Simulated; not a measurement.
C6H14Cl4In2O2: results and run times by method

C6H14Cl4In2O2 has 28 atoms, and is taken here with a charge of +1 and with spin multiplicity 2. A run at the PBE0-D4/def2-TZVP level (580 basis functions) took 18 s, on one NVIDIA H100 GPU and 2 threads of an AMD EPYC 7R13 (Zen 3). Every run below took under a minute.

Neighbour distances include: In–In 3.35 Å, In–Cl 2.36 Å, In–O 2.15 Å, C–O 1.45 Å. Single points, run with an electronic-structure code. Settings: def2-TZVP (580 functions); unrestricted; no search from other starts; density fitting; core potential. Each one ran with one NVIDIA H100 GPU and 2 threads of an AMD EPYC 7R13 (Zen 3).

Method     Energy (hartree)  Wall time  Notes
PBE-D4     −2607.55175       14 s       started from an earlier run
revPBE-D4  −2608.46913       15 s       started from an earlier run
PBE0-D4    −2607.70476       18 s

No ratio to PBE-D4 is drawn for PBE0-D4, since the runs differ in settings.

The PBE0-D4 run was launched with:
    dft run in.yaml --threads 2 --pin off --events-out ev --progress --plain --max-ram 32768MiB --backend cuda --devices 0, --max-vram 18GiB

Times are wall-clock times, each measured once on a shared host, where other jobs can slow it. Other jobs may have used the GPU too. The times of the program are those of a development build of December 2026. The results hold for the settings shown, and need not be converged.
